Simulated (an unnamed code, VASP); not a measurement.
# The cost of calculations on Ga7P8

The system is a supercell of composition Ga7P8 with a charge of −2 per cell. A run at the r²SCAN level (15 atoms, 4×4×4 k mesh) needed 51 min in VASP, with 1 MPI rank on an Intel Xeon Platinum 8481C (Sapphire Rapids).

Starting cell: 15 atoms, edges of 6.394, 7.762 and 7.762 Å, angles of 120°, 90° and 90°, 22.24 Å³ per atom. Relaxation of the atoms, computed with the unnamed code. Further output: populations. Settings: plane waves to 420 eV with PAW; a 2×2×2 k mesh; spin-polarised; PBE. Result: no gap, net moment 0.50 μB.

Another structure of this composition: 15 atoms, edges of 7.741 Å, angles of 60°, 21.87 Å³ per atom. Single point with forces, stress and populations, run with VASP 6.6.1. Settings: plane waves to 440 eV with PAW (Ga_d, P); a 4×4×4 k mesh; spin-polarised. r²SCAN took 51 min with 1 MPI rank on an Intel Xeon Platinum 8481C (Sapphire Rapids). Result: no gap, largest force 1.112 eV/Å, net moment 0.02 μB.

The forces show that the atoms are well away from equilibrium. The time of r²SCAN includes a first step with PBE, which took 19 min.

Each step of the r²SCAN run was launched with `mpirun -np 1 vasp_std > vasp.out`.

Times are wall-clock times, each measured once on a shared host, where other jobs can slow it. The unnamed code was a development build of December 2026. The 2×2×2 mesh is coarse, and a denser one would cost more. The results hold for the settings shown, and need not be converged.
